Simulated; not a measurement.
# What r²SCAN and HSE06 cost for Ga26As26Cl

The system is a supercell of composition Ga26As26Cl with a charge of +1 per cell. A run at the HSE06 level (53 atoms, 1×1×1 shifted k mesh) finished in 92 s, on one NVIDIA H100 GPU and 2 threads of an AMD EPYC 7R13 (Zen 3), building on an earlier run. Every run below took under five minutes.

Cell: 53 atoms, edges of 12.017 Å, angles of 60°, 23.15 Å³ per atom. Single points with forces, run with an electronic-structure code. Settings: no spin polarisation. Each one ran with one NVIDIA H100 GPU and 2 threads of an AMD EPYC 7R13 (Zen 3).
- r²SCAN (plane waves to 500 eV with PAW (an earlier set); 2×2×2 shifted mesh): 11 s; no gap, largest force 0.384 eV/Å
- HSE06 (plane waves to 420 eV with PAW (an earlier set); 1×1×1 shifted mesh; started from an earlier run; also populations and analysis of states): 92 s; largest force 0.573 eV/Å

No ratio is drawn from the two times, since the runs differ in settings. At one k point in this cell, the results of HSE06 may be off.

Times are wall-clock times, each measured once on a shared host, where other jobs can slow it. Other jobs may have used the GPU too. The times of the program are those of a development build of December 2026. Results belong to these settings; their convergence is not shown here.
